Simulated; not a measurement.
# Timings for CH4AlBO: PBE and PBE0

CH4AlBO has 8 atoms, and is taken here as neutral and with spin multiplicity 1. A geometry optimisation at the PBE0-D4/def2-TZVP level (154 basis functions) needed 28 s, on 2 threads of an Arm Neoverse V2.

Neighbour distances at the start include: Al–O 1.79 Å, Al–C 2.06 Å, Al–B 2.11 Å, C–O 1.39 Å. Geometry optimisation, computed with an electronic-structure code. Settings: def2-TZVP (154 functions). PBE0-D4 took 28 s on 2 threads of an Arm Neoverse V2. Result: energy −382.78525 hartree, dipole 1.96 D.

Neighbour distances at the start include: Al–O 1.73 Å, Al–C 2.38 Å, Al–B 2.12 Å, C–O 1.45 Å. Geometry optimisation, computed with an electronic-structure code. Settings: def2-SVP (80 functions). PBE-D4 took 22 s on 2 threads of an Arm Neoverse V2. Result: energy −382.50605 hartree, dipole 1.79 D.

The PBE0-D4/def2-TZVP run was launched with `dft run in.yaml --threads 2 --pin off --events-out ev --progress --plain --max-ram 4352MiB`.

Times are wall-clock times, each measured once on a shared host, where other jobs can slow it. The program was a development build of December 2026, and later builds may differ in speed. Unless noted, its times include a search for a lower state from other starts. Results belong to these settings; their convergence is not shown here.
